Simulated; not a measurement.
# Timings for Zn32S32F: PBEsol and HSE06

The system is a supercell of composition Zn32S32F. A relaxation of the atoms at the HSE06 level (65 atoms, 1×1×1 shifted k mesh) took 2.4 min, on one NVIDIA GB300 GPU and 8 threads of an Arm Neoverse V2. Every run below took under five minutes.

Starting cell: 65 atoms, edges of 10.713 Å, angles of 90°, 18.91 Å³ per atom. Relaxation of the atoms, computed with an electronic-structure code. Further output: populations and analysis of states. Settings: plane waves to 420 eV with PAW; a 1×1×1 shifted k mesh; spin-polarised; symmetry off. HSE06 took 2.4 min on one NVIDIA GB300 GPU and 8 threads of an Arm Neoverse V2. Result: gap 0.22 eV, net moment 1.00 μB.

At one k point in this cell, the results of HSE06 may be off.

Starting cell: 65 atoms, edges of 10.713 Å, angles of 90°, 18.91 Å³ per atom. Its atoms' positions may differ from those above. Relaxation of the atoms, run with an electronic-structure code. Further output: populations. Settings: plane waves to 420 eV with PAW; a 1×1×1 shifted k mesh; spin-polarised; symmetry off. PBEsol took 34 s on one NVIDIA GB300 GPU and 8 threads of an Arm Neoverse V2. Result: no gap, net moment 0.55 μB.

The HSE06 run was launched with `dft run in.yaml --threads 8 --pin off --max-ram 118750MiB --runs-dir r --events-out ev --progress --plain --backend cuda --devices 0,`.

Times are wall-clock times, each measured once on a shared host, where other jobs can slow it. Other jobs may have used the GPU too. The program was a development build of December 2026, and later builds may differ in speed. With spin, its times can include a search for a lower state. Gaps lie between the cell's highest filled and lowest empty level on the k mesh. The 1×1×1 mesh is coarse, and a denser one would cost more. The results hold for the settings shown, and need not be converged.
